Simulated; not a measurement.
# Timings for CH3F3Si: PBE, PBE0 and more

CH3F3Si has 8 atoms, and is taken here as neutral and with spin multiplicity 3, which need not be its ground state. A run at the PBE0-D4/def2-TZVP level (179 basis functions) needed 9.5 s, on 4 threads of an Arm Neoverse V2. Every run below took under a minute.

Neighbour distances: Si–C 1.93 Å, C–F 1.35 Å, Si–H 1.49 Å. Single points, run with an electronic-structure code. Settings: def2-TZVP (179 functions); unrestricted; no search from other starts. Hardware for each run: 4 threads of an Arm Neoverse V2.
- PBE-D4 (started from an earlier run): 7.5 s; energy −628.33322 hartree
- r²SCAN-D4 (started from an earlier run): 39 s; energy −628.63308 hartree
- PBE0-D4: 9.5 s; energy −628.34385 hartree

No ratio to PBE-D4 is drawn for r²SCAN-D4 or PBE0-D4, because of different settings or a start from an earlier run.

The PBE0-D4 run was launched with `dft run in.yaml --threads 4 --pin off --events-out ev --progress --plain --max-ram 3916MiB`.

Each time is the wall time of a single run on a shared host, where other jobs can slow it. The times of the program are those of a development build of December 2026. Results belong to these settings; their convergence is not shown here.
